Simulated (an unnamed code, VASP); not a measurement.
What r²SCAN cost for LiSbBr6

The system is a crystal of composition LiSbBr6. A relaxation of cell and atoms at the r²SCAN+rVV10 level (8 atoms, 6×6×4 k mesh) took 85 s in the unnamed code, on 4 threads of an Arm Neoverse V1.

Starting cell: 8 atoms, space group P4/mmm, edges of 4.785, 4.785 and 9.670 Å, angles of 90°, 27.68 Å³ per atom. Relaxation of cell and atoms, computed with the unnamed code. Settings: plane waves to 500 eV with PAW; a 6×6×4 k mesh; no spin polarisation. r²SCAN+rVV10 took 85 s on 4 threads of an Arm Neoverse V1. Result: relaxed volume 28.23 Å³/atom, no gap.

The cell is the same as at the start above. Single point with forces and stress, computed with VASP 6.6.1. Settings: plane waves to 750 eV with PAW (Br, Li_sv, Sb); a 4×4×2 k mesh; no spin polarisation; PBEsol. Result: no gap, pressure 0.0 GPa, largest force 0.005 eV/Å.

The r²SCAN+rVV10 run was launched with:
    dft run input.yaml --threads 4 --pin off --max-ram 4608MiB --backend cpu --events-out ev --progress --plain --runs-dir out

Each time is the wall time of a single run on a host shared with other jobs, which makes it rough. The unnamed code was a development build of December 2026, and later builds may differ in speed. The results hold for the settings shown, and need not be converged.
